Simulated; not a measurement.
WHO at 10 levels of theory: results, times and hardware

WHO has 3 atoms, and is taken here as neutral and with spin multiplicity 8, which need not be its ground state. A run at the CCSD(T)/def2-QZVPP level (168 basis functions) needed 33 s, on one NVIDIA H100 GPU and 2 threads of an AMD EPYC 7R13 (Zen 3). Every run below took under five minutes.

Neighbour distances: W–O 1.97 Å, W–H 1.72 Å. Single points, computed with an electronic-structure code. Settings: unrestricted; core potential.

Method    Basis                       Energy (hartree)  Correlation energy (hartree)  Wall time  Hardware                                            Notes
PBE       def2-SVP (51 functions)     −142.46080        –                             9.0 s      1 thread, Arm Neoverse V1
r²SCAN    def2-SVP (51 functions)     −142.51220        –                             19 s       1 thread, Arm Neoverse V1
HF        def2-SVP (51 functions)     −141.54433        –                             3.2 s      1 thread, Arm Neoverse V1
B3LYP     def2-SVP (51 functions)     −142.51751        –                             4.6 s      1 thread, Arm Neoverse V1
HSE06     def2-SVP (51 functions)     −142.40906        –                             5.5 s      1 thread, Arm Neoverse V1
ωB97M-V   def2-SVP (51 functions)     −142.36622        –                             25 s       1 thread, Arm Neoverse V1
B2PLYP    def2-SVP (51 functions)     −142.21586        –                             12 s       1 thread, Arm Neoverse V1                           5 frozen orbitals
RPA@PBE   def2-SVP (51 functions)     −141.93906        −0.45037                      15 s       1 thread, Arm Neoverse V1                           5 frozen orbitals
CCSD(T)   def2-SVP (51 functions)     −141.78739        −0.24307                      29 s       1 thread, Arm Neoverse V1                           5 frozen orbitals
CCSD(T)   def2-QZVPP (168 functions)  −142.01283        −0.34109                      33 s       1 × NVIDIA H100 + 2 threads, AMD EPYC 7R13 (Zen 3)  5 frozen orbitals
CCSDT(Q)  def2-SVP (51 functions)     −141.79003        −0.24570                      2.0 min    1 thread, Arm Neoverse V1                           5 frozen orbitals

No ratio to PBE/def2-SVP is drawn for the higher levels, because of different hardware or settings or searches for a lower state. CCSDT(Q)/def2-SVP lies 2.64 millihartree below CCSD(T)/def2-SVP. The T1 diagnostic reaches 0.056, so coupled cluster is less dependable here than usual.

The CCSD(T)/def2-QZVPP run was launched with:
    dft run in.yaml --threads 2 --pin off --events-out ev --progress --plain --max-ram 24576MiB --backend cuda --devices 0, --max-vram 18GiB

Each time is the wall time of a single run on a shared host, where other jobs can slow it. Other jobs may have used the GPU too. The program was a development build of December 2026, and later builds may differ in speed. Unless noted, its times include a search for a lower state from other starts. The results hold for the settings shown, and need not be converged.
